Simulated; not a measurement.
# How long does r²SCAN take for CHLiPSb?

CHLiPSb has 5 atoms, and is taken here as neutral and with spin multiplicity 1. A run at the r²SCAN-D4/def2-SVP level (72 basis functions) finished in 5.4 s, on 1 thread of an Arm Neoverse N1. Every run below took under ten seconds.

Neighbour distances include: Sb–P 2.46 Å, C–P 1.68 Å, Li–P 2.51 Å, Li–C 1.90 Å. Single points, computed with an electronic-structure code. Each one ran with 1 thread of an Arm Neoverse N1.

| Method | Basis | Energy (hartree) | Wall time | Notes |
| --- | --- | --- | --- | --- |
| r²SCAN-D4 | def2-SVP (72 functions) | −627.64506 | 5.4 s | no search from other starts; core potential |
| HF | STO-3G (47 functions) | −6633.47805 | 3.3 s |  |

No cost ratio is given, since the runs differ in settings.

The r²SCAN-D4/def2-SVP run was launched with `dft run input.yaml --threads 1 --pin off --max-ram 2610MiB --events-out events.jsonl --progress --plain --runs-dir runs`.

Each time is the wall time of a single run on a host shared with other jobs, which makes it rough. The program was a development build of December 2026, and later builds may differ in speed. Unless noted, its times include a search for a lower state from other starts. Results belong to these settings; their convergence is not shown here.
